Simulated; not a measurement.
# How long does r²SCAN take for Yb2Cl?

The system is a crystal of composition Yb2Cl. A run at the r²SCAN level (6 atoms, 8×8×4 k mesh) finished in 3.9 min, on 1 thread of an Arm Neoverse N1. Every run below took under ten minutes.

Cell: 6 atoms, space group P4_2/nmc, edges of 3.712, 3.712 and 14.212 Å, angles of 90°, 32.64 Å³ per atom. Single points with forces and stress, run with an electronic-structure code. Settings: an 8×8×4 k mesh; no spin polarisation. Hardware for each run: 1 thread of an Arm Neoverse N1.
- PBE (plane waves to 420 eV with PAW; also bands on a path, DOS, Bader charges, populations and fields on a grid): 5.5 min; no gap, pressure 0.0 GPa, largest force 0.008 eV/Å
- r²SCAN (plane waves to 500 eV with PAW): 3.9 min; no gap, pressure −0.9 GPa, largest force 0.130 eV/Å

No ratio is drawn from the two times, since the runs differ in settings.

The r²SCAN run was launched with `dft run input.yaml --threads 1 --pin off --max-ram 2560MiB --backend cpu --events-out ev --progress --plain --runs-dir out`.

Each time is the wall time of a single run on a host shared with other jobs, which makes it rough. The program was a development build of December 2026, and later builds may differ in speed. Results belong to these settings; their convergence is not shown here.
